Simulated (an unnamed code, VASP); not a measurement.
# Nb7B14 at 2 levels of theory: results, times and hardware

The system is a slab of composition Nb7B14. A relaxation of the atoms at the r²SCAN+rVV10 level (21 atoms, 16×10×1 k mesh) needed 7.2 min in the unnamed code, on 4 threads of an Intel Xeon Platinum 8259CL (Cascade Lake).

Starting cell: 21 atoms, edges of 3.299, 5.384 and 23.325 Å, angles of 90°. Relaxation of the atoms, computed with the unnamed code. Further output: fields on a grid. Settings: plane waves to 500 eV with PAW (an earlier set); a 16×10×1 k mesh; no spin polarisation. r²SCAN+rVV10 took 7.2 min on 4 threads of an Intel Xeon Platinum 8259CL (Cascade Lake). Result: no gap.

Another structure of this composition, at the start: 21 atoms, edges of 3.260, 5.320 and 23.215 Å, angles of 90°. Relaxation of the atoms, run with VASP 6.6.1. Settings: plane waves to 450 eV with PAW (B, Nb_sv); an 8×5×1 k mesh; no spin polarisation; PBEsol-D3(BJ). Result: no gap.

The r²SCAN+rVV10 run was launched with `dft run input.yaml --threads 4 --pin off --max-ram 12288MiB --backend cpu --events-out ev --progress --plain --runs-dir out`.

Times are wall-clock times, each measured once on a host shared with other jobs, which makes it rough. The times of the unnamed code are those of a development build of December 2026. Results belong to these settings; their convergence is not shown here.
